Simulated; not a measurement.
The cost of calculations on C2H7AlTe

C2H7AlTe (SMILES [AlH2][CH2]C[TeH]) has 11 atoms, and is taken here as neutral and with spin multiplicity 1. A run at the CCSD(T)/def2-TZVPP level (252 basis functions) needed 2.7 min, on 4 threads of an Arm Neoverse V2. Every run below took under five minutes.

Neighbour distances include: C–Te 2.17 Å, Al–C 1.97 Å, C–C 1.52 Å, Te–H 1.66 Å. Single points, run with an electronic-structure code. Settings: core potential. Each run used 4 threads of an Arm Neoverse V2.

Method     Basis                       Energy (hartree)  Correlation energy (hartree)  HOMO–LUMO gap (eV)  Dipole (D)  Wall time  Notes
BLYP-D4    def2-TZVPP (252 functions)  −590.80033        –                             2.54                –           2.4 s
revPBE-D4  def2-TZVPP (252 functions)  −590.87487        –                             2.66                –           2.2 s
B97M-V     def2-TZVPP (252 functions)  −590.82346        –                             2.96                –           9.0 s
r²SCAN-D4  def2-TZVPP (252 functions)  −590.90876        –                             3.17                1.17        4.6 s      also forces
HSE06-D4   def2-TZVPP (252 functions)  −590.66995        –                             3.65                –           3.9 s
PBE0-D4    def2-TZVPP (252 functions)  −590.68368        –                             4.41                –           3.3 s
ωB97X-V    def2-TZVPP (252 functions)  −590.80561        –                             8.53                –           8.0 s
B2PLYP     def2-TZVPP (252 functions)  −590.50846        –                             –                   –           6.0 s      11 frozen orbitals
MP2        def2-QZVPP (476 functions)  −589.84165        −1.09243                      –                   –           27 s       11 frozen orbitals
RPA@PBE    def2-TZVPP (252 functions)  −590.06991        −1.38144                      –                   –           5.5 s      11 frozen orbitals
CCSD(T)    def2-TZVPP (252 functions)  −589.68833        −0.95207                      –                   –           2.7 min    11 frozen orbitals

On like hardware and at like settings, B2PLYP/def2-TZVPP took about 2.5 times as long as BLYP-D4/def2-TZVPP, RPA@PBE/def2-TZVPP about 2.3 times and CCSD(T)/def2-TZVPP about 69 times. No ratio to BLYP-D4/def2-TZVPP is drawn for r²SCAN-D4/def2-TZVPP or MP2/def2-QZVPP, since the runs differ in settings.

The CCSD(T)/def2-TZVPP run was launched with:
    dft run in.yaml --threads 4 --pin off --events-out ev --progress --plain --max-ram 10444MiB

Each time is the wall time of a single run on a host shared with other jobs, which makes it rough. The program was a development build of December 2026, and later builds may differ in speed. Unless noted, its times include a search for a lower state from other starts. Results belong to these settings; their convergence is not shown here.
